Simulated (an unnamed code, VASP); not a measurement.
# What PBE and HSE06 cost for ZnO

The system is a periodic cell of composition ZnO. A run at the HSE06 level (32 atoms, 1×1×1 shifted k mesh) finished in 22 s in the unnamed code, on one NVIDIA H100 GPU and 2 threads of an AMD EPYC 7R13 (Zen 3).

Cell: 32 atoms, space group P6_3mc, edges of 6.559, 6.559 and 10.586 Å, angles of 90°, 90° and 120°, 12.32 Å³ per atom. Single points with forces, run with the unnamed code. Settings: no spin polarisation. Hardware for each run: one NVIDIA H100 GPU and 2 threads of an AMD EPYC 7R13 (Zen 3).

| Method | Basis | k mesh | Gap (eV) | Pressure (GPa) | Largest force (eV/Å) | Wall time | Notes |
| --- | --- | --- | --- | --- | --- | --- | --- |
| LDA | PAW, 420 eV | 1×1×1 shifted | 3.26 | −11.7 | 0.078 | 3.4 s | also stress |
| PBE | PAW, 420 eV | 1×1×1 shifted | 3.33 | – | 0.081 | 2.8 s |  |
| r²SCAN | PAW, 500 eV | 1×1×1 shifted | 3.77 | −6.3 | 0.083 | 3.1 s | also stress |
| HSE06 | PAW, 420 eV | 1×1×1 shifted | 5.14 | −4.8 | 0.081 | 22 s | also stress |
| PBE0 | PAW, 420 eV | 1×1×1 | 3.19 | −3.0 | 0.112 | 39 s | also stress |

No ratio to PBE is drawn for r²SCAN, HSE06 or PBE0, since the runs differ in settings. The gap is 1.81 eV wider with HSE06 than with PBE. At one k point in this cell, the results of HSE06 may be off.

Another cell: 32 atoms, space group P6_3mc, edges of 6.560, 6.560 and 10.588 Å, angles of 90°, 90° and 120°, 12.33 Å³ per atom. Single points with forces and stress, run with VASP 6.6.1. Settings: no spin polarisation.

| Method | Basis | k mesh | Gap (eV) | Pressure (GPa) | Largest force (eV/Å) | Hardware | Notes |
| --- | --- | --- | --- | --- | --- | --- | --- |
| PBE | PAW (O, Zn), 600 eV | 1×1×1 | 0.61 | 2.0 | 0.133 | 1 MPI rank, AMD EPYC (Zen 5) |  |
| r²SCAN | PAW (O, Zn), 770 eV | 1×1×1 shifted | 3.77 | −5.7 | 0.075 | 1 MPI rank, Intel Xeon Platinum 8481C (Sapphire Rapids) | symmetry off |
| r²SCANh | PAW (O, Zn), 580 eV | 1×1×1 | 2.06 | −4.9 | 0.131 | 1 MPI rank, AMD EPYC (Zen 5) | PRECFOCK = Fast |

Starting cell: 32 atoms, space group P1, edges of 6.470, 6.470 and 10.425 Å, angles of 90°, 90° and 120°, 11.81 Å³ per atom. Relaxation of the atoms, computed with the unnamed code. Settings: plane waves to 500 eV with PAW; a 3×3×2 shifted k mesh; no spin polarisation. r²SCAN took 85 s on 8 threads of an Intel Xeon Platinum 8259CL (Cascade Lake). Result: gap 1.64 eV.

The r²SCAN (unnamed code, relaxation) run was launched with `dft run input.yaml --threads 8 --pin off --max-ram 16384MiB --backend cpu --events-out ev --progress --plain --runs-dir out`.

Each time is the wall time of a single run on a host shared with other jobs, which makes it rough. Other jobs may have used the GPU too. The unnamed code was a development build of December 2026, and later builds may differ in speed. Gaps are read on the k mesh, which can miss the band edges. The 1×1×1 mesh is coarse, and a denser one would cost more. The results hold for the settings shown, and need not be converged.
